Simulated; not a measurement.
# Timings for NaLiBe: HF, MP2 and more

NaLiBe has 3 atoms, and is taken here as neutral and with spin multiplicity 1. A run at the MP2/def2-TZVPD level finished in 3.4 s, on 1 thread of an Arm Neoverse N1. Every run below took under ten seconds.

Neighbour distances: Na–Be 2.91 Å, Na–Li 2.91 Å. Single points with forces, run with an electronic-structure code. Settings: def2-TZVPD.
- HF: 1.1 s on 1 thread of an Arm Neoverse V1; energy −183.85449 hartree, dipole 2.39 D
- MP2: 3.4 s on 1 thread of an Arm Neoverse N1; energy −184.12697 hartree, correlation energy −0.27248 hartree

No cost ratio is given, since the runs differ in hardware.

Another geometry was used too. Neighbour distances: Na–Be 2.10 Å, Na–Li 2.58 Å. Single point with forces, computed with an electronic-structure code. Settings: def2-TZVPD. ωB97X-V took 8.3 s on 1 thread of an Arm Neoverse V1. Result: energy −184.36521 hartree, dipole 0.81 D.

The MP2 run was launched with `dft run input.yaml --threads 1 --pin off --max-ram 2560MiB --backend cpu --events-out ev --progress --plain --runs-dir out`.

Each time is the wall time of a single run on a shared host, where other jobs can slow it. The program was a development build of December 2026, and later builds may differ in speed. Unless noted, its times include a search for a lower state from other starts. Results belong to these settings; their convergence is not shown here.
